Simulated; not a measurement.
# How long does CCSD(T) take for C4H2Cl2Zr?

C4H2Cl2Zr has 9 atoms, and is taken here as neutral and with spin multiplicity 3, which need not be its ground state. A run at the CCSD(T)/def2-SVP level (133 basis functions) needed 3.6 min, on 2 threads of an Arm Neoverse V2. Every run below took under five minutes.

Neighbour distances: Zr–Cl 2.35 Å, Zr–C 2.19 Å, C–C 1.26 to 1.64 Å, C–H 1.08 Å. Single points, run with an electronic-structure code. Settings: unrestricted; core potential. Each one ran with 2 threads of an Arm Neoverse V2.

| Method | Basis | Energy (hartree) | Correlation energy (hartree) | Wall time | Notes |
| --- | --- | --- | --- | --- | --- |
| MP2 | def2-TZVPP (292 functions) | −1119.49635 | −1.27083 | 81 s | 14 frozen orbitals |
| CCSD(T) | def2-SVP (133 functions) | −1118.79305 | −1.06525 | 3.6 min | 14 frozen orbitals |

No ratio is drawn from the two times, since the runs differ in settings. ⟨S²⟩ of the unrestricted determinant reaches 2.37, against 2.00 for a pure spin state.

The CCSD(T)/def2-SVP run was launched with `dft run input.yaml --threads 2 --pin off --max-ram 6090MiB --events-out events.jsonl --progress --plain --runs-dir runs`.

Each time is the wall time of a single run on a shared host, where other jobs can slow it. The times of the program are those of a development build of December 2026. Unless noted, its times include a search for a lower state from other starts. Results belong to these settings; their convergence is not shown here.
